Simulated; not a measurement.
# C4H5BN2O: results and run times by method

C4H5BN2O (SMILES Bc1ncc(C=O)[nH]1) has 13 atoms, and is taken here as neutral and with spin multiplicity 1. A run at the r²SCAN-D4/def2-SVP level (137 basis functions) finished in 1.5 s, on 2 threads of an Intel Xeon 6975P-C (Granite Rapids). Every run below took under ten seconds.

Neighbour distances include: C–O 1.21 Å, C–N 1.33 to 1.37 Å, C–C 1.40 to 1.45 Å, B–C 1.53 Å. Single points, computed with an electronic-structure code. Each one ran with 2 threads of an Intel Xeon 6975P-C (Granite Rapids).

| Method | Basis | Energy (hartree) | HOMO–LUMO gap (eV) | Wall time | Notes |
| --- | --- | --- | --- | --- | --- |
| r²SCAN-D4 | def2-SVP (137 functions) | −364.51249 | 3.00 | 1.5 s | no search from other starts |
| HF | STO-3G (45 functions) | −358.16982 | – | 0.20 s |  |

No ratio is drawn from the two times, since the runs differ in settings.

The r²SCAN-D4/def2-SVP run was launched with `dft run input.yaml --threads 2 --pin off --max-ram 5220MiB --events-out events.jsonl --progress --plain --runs-dir runs`.

Each time is the wall time of a single run on a host shared with other jobs, which makes it rough. The times of the program are those of a development build of December 2026. Unless noted, its times include a search for a lower state from other starts. Results belong to these settings; their convergence is not shown here.
